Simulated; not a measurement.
# CrRu2N3 at 2 levels of theory: results, times and hardware

The system is a crystal of composition CrRu2N3. A run at the r²SCAN level (6 atoms, 8×8×8 k mesh) finished in 3.6 min, on 1 thread of an Intel Xeon Platinum 8375C (Ice Lake). Every run below took under five minutes.

Cell: 6 atoms, space group Pmm2, edges of 3.828, 3.976 and 4.353 Å, angles of 90°, 11.04 Å³ per atom. Single points with forces, stress, bands on a path, DOS, Bader charges, populations and fields on a grid, run with an electronic-structure code. Settings: an 8×8×8 k mesh; no spin polarisation. Each one ran with 1 thread of an Intel Xeon Platinum 8375C (Ice Lake).

| Method | Basis | Gap (eV) | Pressure (GPa) | Largest force (eV/Å) | Wall time |
| --- | --- | --- | --- | --- | --- |
| PBE | PAW, 420 eV | none | 0.0 | 0.004 | 2.5 min |
| r²SCAN | PAW, 500 eV | none | −5.0 | 0.514 | 3.6 min |

No ratio is drawn from the two times, since the runs differ in settings.

The r²SCAN run was launched with `dft run input.yaml --threads 1 --pin off --max-ram 2560MiB --backend cpu --events-out ev --progress --plain --runs-dir out`.

Times are wall-clock times, each measured once on a host shared with other jobs, which makes it rough. The times of the program are those of a development build of December 2026. The results hold for the settings shown, and need not be converged.
